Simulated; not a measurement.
# How long does r²SCAN take for Sn2GeH6?

Sn2GeH6 has 9 atoms, and is taken here as neutral and with spin multiplicity 1. A run at the r²SCAN-D4/def2-SVP level (114 basis functions) finished in 1.4 s, on 2 threads of an Intel Xeon 6975P-C (Granite Rapids). Every run below took under ten seconds.

Neighbour distances: Sn–Ge 3.21 Å, Sn–H 1.79 to 1.94 Å, Ge–H 1.72 to 1.74 Å. No bond of normal length joins SnGeH4 and SnH2, which come within 2.16 Å. Single points, run with an electronic-structure code. Each one ran with 2 threads of an Intel Xeon 6975P-C (Granite Rapids).
- r²SCAN-D4 (def2-SVP, 114 functions; no search from other starts; core potential): 1.4 s; energy −2508.99593 hartree, HOMO–LUMO gap 1.40 eV
- HF (STO-3G, 78 functions): 1.3 s; energy −13981.56755 hartree

No ratio is drawn from the two times, since the runs differ in settings.

The r²SCAN-D4/def2-SVP run was launched with `dft run input.yaml --threads 2 --pin off --max-ram 4350MiB --events-out events.jsonl --progress --plain --runs-dir runs`.

Each time is the wall time of a single run on a shared host, where other jobs can slow it. The times of the program are those of a development build of December 2026. Unless noted, its times include a search for a lower state from other starts. Results belong to these settings; their convergence is not shown here.
